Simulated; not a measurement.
# MnPd2Cu: results and run times by method

The system is a crystal of composition MnPd2Cu. A relaxation of cell and atoms at the r²SCAN level (4 atoms, 14×14×14 k mesh) needed 5.1 min, on 1 thread of an Arm Neoverse V1. Every run below took under ten minutes.

Starting cell: 4 atoms, space group Fm-3m, edges of 4.303 Å, angles of 60°, 14.08 Å³ per atom. Relaxations of cell and atoms, run with an electronic-structure code. Further output: populations. Settings: a 14×14×14 k mesh; spin-polarised. Hardware for each run: 1 thread of an Arm Neoverse V1.
- PBE (plane waves to 420 eV with PAW): 2.6 min; relaxed volume 14.34 Å³/atom, no gap, net moment 4.52 μB
- r²SCAN (plane waves to 500 eV with PAW): 5.1 min; relaxed volume 14.04 Å³/atom, no gap, net moment 4.64 μB

No cost ratio is given, since the runs differ in settings.

The r²SCAN run was launched with `dft run input.yaml --threads 1 --pin off --max-ram 2560MiB --backend cpu --events-out ev --progress --plain --runs-dir out`.

Each time is the wall time of a single run on a shared host, where other jobs can slow it. The times of the program are those of a development build of December 2026. With spin, its times can include a search for a lower state. Some runs may not have reached the lowest state. Results belong to these settings; their convergence is not shown here.
